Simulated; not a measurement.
Timings for CFGaO2: r²SCAN, CCSD(T) and more

CFGaO2 has 5 atoms, and is taken here as neutral and with spin multiplicity 1. A run at the CCSD(T)/def2-SVP level (88 basis functions) needed 22 s, on 1 thread of an Intel Xeon at 2.5 GHz (Skylake/Cascade Lake).

Neighbour distances: Ga–O 2.16 Å, Ga–C 2.44 Å, C–F 1.32 Å, C–O 1.25 Å. Single points, run with an electronic-structure code. Hardware for each run: 1 thread of an Intel Xeon at 2.5 GHz (Skylake/Cascade Lake).

Method   Basis                       Energy (hartree)  Correlation energy (hartree)  HOMO–LUMO gap (eV)  Dipole (D)  Wall time  Notes
PBE0     def2-TZVPD (211 functions)  −2212.90077       –                             5.94                2.24        30 s       also forces
MP2      def2-TZVPP (172 functions)  −2211.53394       −1.05460                      –                   –           15 s       13 frozen orbitals
CCSD(T)  def2-SVP (88 functions)     −2210.75643       −0.88283                      –                   –           22 s       13 frozen orbitals

No ratio to PBE0/def2-TZVPD is drawn for MP2/def2-TZVPP or CCSD(T)/def2-SVP, since the runs differ in settings.

Another geometry was used too. Neighbour distances: Ga–O 2.19 Å, Ga–C 2.44 Å, C–F 1.35 Å, C–O 1.23 Å. Single point, run with an electronic-structure code. Settings: def2-SVP (88 functions); no search from other starts. r²SCAN-D4 took 5.4 s on 1 thread of an Intel Xeon at 2.5 GHz (Skylake/Cascade Lake). Result: energy −2212.71000 hartree, HOMO–LUMO gap 4.63 eV.

The CCSD(T)/def2-SVP run was launched with:
    dft run input.yaml --threads 1 --pin off --max-ram 2610MiB --events-out events.jsonl --progress --plain --runs-dir runs

Each time is the wall time of a single run on a shared host, where other jobs can slow it. The times of the program are those of a development build of December 2026. Unless noted, its times include a search for a lower state from other starts. The results hold for the settings shown, and need not be converged.
